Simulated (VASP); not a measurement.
# Timings for Sb: PBE and r²SCAN

The system is a crystal of composition Sb. A run at the r²SCAN level (8 atoms, 4×4×4 k mesh) took 2.2 min in VASP, with 1 MPI rank on an Intel Xeon 6975P-C (Granite Rapids). Every run below took under five minutes.

Cell: 8 atoms, space group Pm-3n, edges of 6.068 Å, angles of 90°, 27.92 Å³ per atom. Single points, run with VASP 6.6.1. Settings: plane waves to 520 eV with PAW (Sb); no spin polarisation.
- PBE (6×6×6 mesh): 2.4 min with 1 MPI rank on an AMD EPYC 7R13 (Zen 3); no gap, pressure −0.1 GPa
- r²SCAN (4×4×4 mesh): 2.2 min with 1 MPI rank on an Intel Xeon 6975P-C (Granite Rapids); no gap, pressure −0.4 GPa

No ratio is drawn from the two times, since the runs differ in hardware and settings. The time of r²SCAN includes a first step with PBE, which took 28 s.

Each step of the r²SCAN run was launched with `mpirun -np 1 vasp_std > vasp.out`.

Each time is the wall time of a single run on a shared host, where other jobs can slow it. Results belong to these settings; their convergence is not shown here.
